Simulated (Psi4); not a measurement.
# C3H2N at 6 levels of theory: results, times and hardware

C3H2N (SMILES C#CC=[N]) has 6 atoms, and is taken here as neutral and with spin multiplicity 4, which need not be its ground state. A run at the MP2/aug-cc-pVDZ level (110 basis functions) finished in 18 s in Psi4, on 1 thread of an Intel Xeon Platinum 8259CL (Cascade Lake). Every run below took under ten minutes.

Neighbour distances: C–N 1.23 Å, C–C 1.20 to 1.42 Å, C–H 1.05 to 1.10 Å. Single points, computed with Psi4 1.11. Settings: aug-cc-pVDZ (110 functions); unrestricted.

| Method | Energy (hartree) | Correlation energy (hartree) | Dipole (D) | Wall time | Hardware | Notes |
| --- | --- | --- | --- | --- | --- | --- |
| PBE | −169.77849 | – | 2.97 | 35 s | 1 thread, Intel Xeon Platinum 8488C (Sapphire Rapids) |  |
| TPSS | −170.02748 | – | 2.93 | 2.4 min | 1 thread, Intel Xeon Platinum 8488C (Sapphire Rapids) | also forces |
| HF | −168.98604 | – | 3.13 | 20 s | 1 thread, Intel Xeon Platinum 8259CL (Cascade Lake) | also forces |
| ωB97M-V | −169.91739 | – | 3.09 | 5.2 min | 1 thread, Intel Xeon Platinum 8259CL (Cascade Lake) |  |
| B2PLYP | −169.81395 | – | – | 74 s | 1 thread, Intel Xeon Platinum 8259CL (Cascade Lake) | 4 frozen orbitals; density fitting for correlation |
| MP2 | −169.45750 | −0.47146 | – | 18 s | 1 thread, Intel Xeon Platinum 8259CL (Cascade Lake) | 4 frozen orbitals |

No ratio to PBE is drawn for the higher levels, since the runs differ in hardware or settings.

The MP2 run was launched with `python job.py`.

Times are wall-clock times, each measured once on a shared host, where other jobs can slow it. The results hold for the settings shown, and need not be converged.
